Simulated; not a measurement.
# Timings for CH3ClFMoNO: r²SCAN, PBE0 and more

CH3ClFMoNO (SMILES C[N]=[Mo](=[O])([F])[Cl]) has 9 atoms, and is taken here as neutral and with spin multiplicity 3, which need not be its ground state. A run at the PBE0/def2-SVPD level (171 basis functions) finished in 25 s, on 2 threads of an Intel Xeon Platinum 8488C (Sapphire Rapids). Every run below took under a minute.

Neighbour distances include: Mo–Cl 2.21 Å, Mo–F 1.80 Å, Mo–O 1.64 Å, Mo–N 1.81 Å. Single points, run with an electronic-structure code. Settings: unrestricted. Hardware for each run: 2 threads of an Intel Xeon Platinum 8488C (Sapphire Rapids).

| Method | Basis | Energy (hartree) | Wall time | Notes |
| --- | --- | --- | --- | --- |
| r²SCAN-D4 | def2-SVP (120 functions) | −797.71256 | 4.8 s | no search from other starts; core potential |
| HF | STO-3G (59 functions) | −4655.41043 | 14 s |  |

No cost ratio is given, since the runs differ in settings. ⟨S²⟩ of the unrestricted determinant reaches 2.56, against 2.00 for a pure spin state.

Another geometry was used too. Neighbour distances include: Mo–Cl 2.28 Å, Mo–F 1.85 Å, Mo–O 1.67 Å, Mo–N 1.71 Å. Single point, run with an electronic-structure code. Settings: def2-SVPD (171 functions); unrestricted; core potential. PBE0 took 25 s on 2 threads of an Intel Xeon Platinum 8488C (Sapphire Rapids). Result: energy −797.39699 hartree.

The PBE0/def2-SVPD run was launched with `dft run input.yaml --threads 2 --pin off --max-ram 5220MiB --events-out events.jsonl --progress --plain --runs-dir runs`.

Times are wall-clock times, each measured once on a shared host, where other jobs can slow it. The program was a development build of December 2026, and later builds may differ in speed. Unless noted, its times include a search for a lower state from other starts. Results belong to these settings; their convergence is not shown here.
